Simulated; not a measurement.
# What PBEsol and HSE06 cost for B31P32

The system is a supercell of composition B31P32 with a charge of −2 per cell. A run at the HSE06 level (63 atoms, 1×1×1 shifted k mesh) finished in 3.8 min, on 7 threads of an Arm Neoverse V2. Every run below took under five minutes.

Cell: 63 atoms, edges of 9.040 Å, angles of 90°, 11.73 Å³ per atom. Single point with forces, populations and analysis of states, run with an electronic-structure code. Settings: plane waves to 420 eV with PAW; a 1×1×1 shifted k mesh; spin-polarised; symmetry off. HSE06 took 3.8 min on 7 threads of an Arm Neoverse V2. Result: largest force 0.288 eV/Å.

At one k point in this cell, the results of HSE06 may be off.

Starting cell: 63 atoms, edges of 9.040 Å, angles of 90°, 11.73 Å³ per atom. Its atoms' positions may differ from those above. Relaxation of the atoms, computed with an electronic-structure code. Further output: populations. Settings: plane waves to 420 eV with PAW; a 1×1×1 shifted k mesh; spin-polarised; symmetry off. PBEsol took 42 s on 7 threads of an Arm Neoverse V2. Result: gap 0.13 eV, net moment 1.00 μB.

The HSE06 run was launched with `dft run in.yaml --threads 7 --pin off --max-ram 13300MiB --runs-dir r --events-out ev --progress --plain`.

Times are wall-clock times, each measured once on a shared host, where other jobs can slow it. The times of the program are those of a development build of December 2026. With spin, its times can include a search for a lower state. Gaps lie between the cell's highest filled and lowest empty level on the k mesh. Results belong to these settings; their convergence is not shown here.
